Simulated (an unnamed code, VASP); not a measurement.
# The cost of calculations on CdPbS3

The system is a crystal of composition CdPbS3. A relaxation of cell and atoms at the r²SCAN+rVV10 level (10 atoms, 4×4×4 k mesh) took 2.8 h in VASP, with 1 MPI rank on an AMD EPYC (Zen 5).

Starting cell: 10 atoms, space group R-3, edges of 7.102 Å, angles of 56.4°, 23.22 Å³ per atom. Relaxation of cell and atoms, computed with VASP 6.6.1. Settings: plane waves to 550 eV with PAW (Cd, Pb_d, S); a 4×4×4 k mesh; no spin polarisation. r²SCAN+rVV10 took 2.8 h with 1 MPI rank on an AMD EPYC (Zen 5). Result: relaxed volume 23.56 Å³/atom, no gap.

The time of r²SCAN+rVV10 includes a first relaxation with PBE, which took 17 min.

Starting cell: 10 atoms, space group R-3, edges of 7.886 Å, angles of 53°, 29.01 Å³ per atom. Relaxation of cell and atoms, run with the unnamed code. Further output: fields on a grid. Settings: plane waves to 420 eV with PAW; a 4×4×4 k mesh; no spin polarisation; PBEsol. Result: relaxed volume 23.22 Å³/atom, no gap.

Each step of the r²SCAN+rVV10 run was launched with `mpirun -np 1 vasp_std > vasp.out`.

Each time is the wall time of a single run on a host shared with other jobs, which makes it rough. The results hold for the settings shown, and need not be converged.
